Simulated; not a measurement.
# How long does CCSDT(Q) take for As2H4?

As2H4 has 6 atoms, and is taken here as neutral and with spin multiplicity 3, which need not be its ground state. A run at the CCSDT(Q)/cc-pVTZ level (142 basis functions) finished in 5.5 min, on one NVIDIA H100 GPU and 2 threads of an AMD EPYC 7R13 (Zen 3).

Neighbour distances: As–As 2.48 Å, As–H 1.52 Å. Single points, computed with an electronic-structure code. Settings: cc-pVTZ (142 functions); unrestricted.

| Method | Energy (hartree) | Correlation energy (hartree) | Wall time | Hardware | Notes |
| --- | --- | --- | --- | --- | --- |
| PBE | −4473.39052 | – | 13 s | 1 × NVIDIA H100 + 2 threads, AMD EPYC 7R13 (Zen 3) |  |
| revPBE | −4473.71745 | – | 13 s | 1 × NVIDIA H100 + 2 threads, AMD EPYC 7R13 (Zen 3) |  |
| r²SCAN | −4474.05056 | – | 16 s | 1 × NVIDIA H100 + 2 threads, AMD EPYC 7R13 (Zen 3) |  |
| HF | −4470.65103 | – | 31 s | 1 thread, AMD EPYC 7R13 (Zen 3) |  |
| B3LYP | −4474.15961 | – | 9.0 s | 1 × NVIDIA H100 + 2 threads, AMD EPYC 7R13 (Zen 3) |  |
| PBE0 | −4473.52223 | – | 9.0 s | 1 × NVIDIA H100 + 2 threads, AMD EPYC 7R13 (Zen 3) |  |
| ωB97M-V | −4473.79807 | – | 14 s | 1 × NVIDIA H100 + 2 threads, AMD EPYC 7R13 (Zen 3) |  |
| B2PLYP | −4473.23152 | – | 12 s | 1 × NVIDIA H100 + 2 threads, AMD EPYC 7R13 (Zen 3) | 28 frozen orbitals |
| RPA@PBE | −4471.15603 | −0.55121 | 11 s | 1 × NVIDIA H100 + 2 threads, AMD EPYC 7R13 (Zen 3) | 28 frozen orbitals |
| CCSD(T) | −4470.98487 | −0.33380 | 11 s | 1 × NVIDIA H100 + 2 threads, AMD EPYC 7R13 (Zen 3) | 28 frozen orbitals |
| CCSDT(Q) | −4470.98737 | −0.33630 | 5.5 min | 1 × NVIDIA H100 + 2 threads, AMD EPYC 7R13 (Zen 3) | 28 frozen orbitals |

No ratio to PBE is drawn for the higher levels, because of searches for a lower state. CCSDT(Q) lies 2.50 millihartree below CCSD(T).

The CCSDT(Q) run was launched with `dft run in.yaml --threads 2 --pin off --events-out ev --progress --plain --max-ram 24576MiB --backend cuda --devices 0, --max-vram 18GiB`.

Times are wall-clock times, each measured once on a shared host, where other jobs can slow it. Other jobs may have used the GPU too. The times of the program are those of a development build of December 2026. Unless noted, its times include a search for a lower state from other starts. The results hold for the settings shown, and need not be converged.
